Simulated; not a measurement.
# Ti4O4: results and run times by method

Ti4O4 has 8 atoms, and is taken here as neutral and with spin multiplicity 5, which need not be its ground state. A run at the MP2/def2-TZVP level (304 basis functions) finished in 95 s, on 4 threads of an Arm Neoverse V2, building on an earlier run. Every run below took under five minutes.

Neighbour distances: Ti–Ti 2.58 to 2.77 Å, Ti–O 1.82 to 1.95 Å. Single points, run with an electronic-structure code. Settings: unrestricted; no search from other starts. Hardware for each run: 4 threads of an Arm Neoverse V2.

| Method | Basis | Energy (hartree) | Correlation energy (hartree) | Wall time | Notes |
| --- | --- | --- | --- | --- | --- |
| PBE-D4 | def2-TZVP (304 functions) | −3698.10231 | – | 27 s | started from an earlier run |
| revPBE-D4 | def2-TZVP (304 functions) | −3698.79400 | – | 28 s | started from an earlier run |
| r²SCAN-D4 | def2-TZVP (304 functions) | −3698.99657 | – | 2.4 min | started from an earlier run |
| HF | STO-3G (92 functions) | −3654.96638 | – | 9.0 s |  |
| HSE06-D4 | def2-TZVP (304 functions) | −3698.03465 | – | 3.3 min | started from an earlier run |
| PBE0-D4 | def2-TZVP (304 functions) | −3698.07936 | – | 3.9 min | started from an earlier run |
| MP2 | def2-TZVP (304 functions) | −3695.80744 | −2.28609 | 95 s | 24 frozen orbitals; started from an earlier run |

No ratio to PBE-D4/def2-TZVP is drawn for the higher levels, because of a start from an earlier run. ⟨S²⟩ of the unrestricted determinant reaches 7.37, against 6.00 for a pure spin state.

The MP2/def2-TZVP run was launched with `dft run in.yaml --threads 4 --pin off --events-out ev --progress --plain --max-ram 6963MiB`.

Times are wall-clock times, each measured once on a host shared with other jobs, which makes it rough. The program was a development build of December 2026, and later builds may differ in speed. Results belong to these settings; their convergence is not shown here.
